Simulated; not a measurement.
# CH3BF3 at 12 levels of theory: results, times and hardware

CH3BF3 has 8 atoms, and is taken here as neutral and with spin multiplicity 2. A run at the CCSD(T)/def2-TZVPP level (197 basis functions) needed 3.2 min, on 8 threads of an Arm Neoverse V1.

Neighbour distances: C–F 1.33 to 1.35 Å, C–H 1.09 Å, B–H 1.19 Å. No bond of normal length joins CHF3 and BH2, which come within 2.32 Å. The geometry need not be a minimum. Single points, computed with an electronic-structure code. Settings: unrestricted. Hardware for each run: 8 threads of an Arm Neoverse V1.

| Method | Basis | Energy (hartree) | Correlation energy (hartree) | Wall time | Notes |
| --- | --- | --- | --- | --- | --- |
| LDA | def2-TZVPP (197 functions) | −361.76689 | – | 0.80 s |  |
| PBE-D4 | def2-TZVPP (197 functions) | −363.95730 | – | 1.5 s |  |
| B97M-V | def2-TZVPP (197 functions) | −364.23205 | – | 5.5 s |  |
| r²SCAN-D4 | def2-TZVPP (197 functions) | −364.17387 | – | 3.3 s |  |
| HF | STO-3G (28 functions) | −357.50988 | – | 0.10 s |  |
| B3LYP-D4 | def2-TZVPP (197 functions) | −364.34815 | – | 2.0 s |  |
| PBE0-D4 | def2-TZVPP (197 functions) | −363.96724 | – | 2.1 s |  |
| ωB97M-V | def2-TZVPP (197 functions) | −364.22461 | – | 5.5 s |  |
| B2PLYP | def2-TZVPP (197 functions) | −364.11408 | – | 3.0 s | 5 frozen orbitals |
| MP2 | def2-QZVPP (375 functions) | −363.78373 | −1.08339 | 9.5 s | 5 frozen orbitals |
| RPA@PBE | def2-TZVPP (197 functions) | −364.18326 | −1.56149 | 3.0 s | 5 frozen orbitals |
| CCSD(T) | def2-TZVPP (197 functions) | −363.73377 | −1.04949 | 3.2 min | 5 frozen orbitals |

No ratio to PBE-D4/def2-TZVPP is drawn for the higher levels, because of different settings or searches for a lower state.

The CCSD(T)/def2-TZVPP run was launched with `dft run in.yaml --threads 8 --pin off --events-out ev --progress --plain --max-ram 19148MiB`.

Each time is the wall time of a single run on a host shared with other jobs, which makes it rough. The program was a development build of December 2026, and later builds may differ in speed. Unless noted, its times include a search for a lower state from other starts. The results hold for the settings shown, and need not be converged.
